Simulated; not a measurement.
# Timings for C2H4S: PBE, CCSD(T) and more

C2H4S has 7 atoms, and is taken here as neutral and with spin multiplicity 1. A run at the CCSD(T)/def2-TZVPP level (160 basis functions) needed 16 s, on 2 threads of an Intel Xeon Platinum 8259CL (Cascade Lake). Every run below took under a minute.

Neighbour distances: C–S 1.53 Å, C–H 1.09 Å. No bond of normal length joins CH4 and CS, which come within 3.12 Å. Single points, run with an electronic-structure code. Settings: def2-TZVPP (160 functions). Each one ran with 2 threads of an Intel Xeon Platinum 8259CL (Cascade Lake).
- PBE-D4: 1.2 s; energy −476.48824 hartree
- r²SCAN-D4: 2.2 s; energy −476.68803 hartree
- B3LYP-D4: 1.8 s; energy −476.80018 hartree
- PBE0-D4: 1.9 s; energy −476.52526 hartree, HOMO–LUMO gap 6.55 eV
- ωB97M-V: 4.5 s; energy −476.70518 hartree
- CCSD(T) (7 frozen orbitals): 16 s; energy −476.12927 hartree, correlation energy −0.56616 hartree

On like hardware and at like settings, r²SCAN-D4 took about 1.7 times as long as PBE-D4, ωB97M-V about 3.6 times and CCSD(T) about 12 times.

The CCSD(T) run was launched with `dft run in.yaml --threads 2 --pin off --events-out ev --progress --plain --max-ram 4352MiB`.

Times are wall-clock times, each measured once on a host shared with other jobs, which makes it rough. The program was a development build of December 2026, and later builds may differ in speed. Unless noted, its times include a search for a lower state from other starts. The results hold for the settings shown, and need not be converged.
